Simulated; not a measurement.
ZrFeCo at 2 levels of theory: results, times and hardware

The system is a crystal of composition ZrFeCo. A run at the r²SCAN level (6 atoms, 8×8×8 k mesh) finished in 5.8 min, on 2 threads of an Arm Neoverse N1. Every run below took under ten minutes.

Cell: 6 atoms, space group Imma, edges of 4.863, 4.938 and 4.938 Å, angles of 61.4°, 60.5° and 60.5°, 14.23 Å³ per atom. Single points with forces, stress, Bader charges, populations and fields on a grid, computed with an electronic-structure code. Settings: plane waves to 500 eV with PAW; an 8×8×8 k mesh; spin-polarised. Each one ran with 2 threads of an Arm Neoverse N1.

Method  Gap (eV)  Pressure (GPa)  Largest force (eV/Å)  Net moment (μB)  Wall time
PBE     none      −1.0            0.061                 4.25             3.3 min
r²SCAN  none      2.2             0.104                 5.39             5.8 min

No ratio is drawn from the two times, since the runs differ in settings.

The r²SCAN run was launched with:
    dft run input.yaml --threads 2 --pin off --max-ram 4096MiB --backend cpu --events-out ev --progress --plain --runs-dir out

Times are wall-clock times, each measured once on a shared host, where other jobs can slow it. The times of the program are those of a development build of December 2026. With spin, its times can include a search for a lower state. The results hold for the settings shown, and need not be converged.
